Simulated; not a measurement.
Timings for In9As9: PBE, HSE06 and more

The system is a slab of composition In9As9. A run at the HSE06 level (18 atoms, 4×4×1 k mesh) finished in 87 s, on one NVIDIA H100 GPU and 2 threads of an AMD EPYC 7R13 (Zen 3). Every run below took under ten minutes.

Cell: 18 atoms, edges of 4.375, 6.187 and 31.498 Å, angles of 90°. Single points, computed with an electronic-structure code. Settings: plane waves to 420 eV with PAW (an earlier set); no spin polarisation. Each one ran with one NVIDIA H100 GPU and 2 threads of an AMD EPYC 7R13 (Zen 3).

Method  k mesh  Gap (eV)  Largest force (eV/Å)  Wall time  Notes
PBE     10×8×1  0.28      0.008                 26 s       also forces
HSE06   4×4×1   0.79      –                     87 s

No cost ratio is given, since the runs differ in settings.

Another structure of this composition, at the start: 18 atoms, edges of 4.300, 6.082 and 31.201 Å, angles of 90°. Relaxation of the atoms, computed with an electronic-structure code. Settings: plane waves to 500 eV with PAW (an earlier set); an 8×6×1 k mesh; no spin polarisation. r²SCAN+rVV10 took 7.6 min on 4 threads of an Intel Xeon 6975P-C (Granite Rapids). Result: gap 0.68 eV.

The r²SCAN+rVV10 run was launched with:
    dft run input.yaml --threads 4 --pin off --max-ram 10240MiB --backend cpu --events-out ev --progress --plain --runs-dir out

Times are wall-clock times, each measured once on a host shared with other jobs, which makes it rough. Other jobs may have used the GPU too. The times of the program are those of a development build of December 2026. Gaps lie between the cell's highest filled and lowest empty level on the k mesh. Results belong to these settings; their convergence is not shown here.
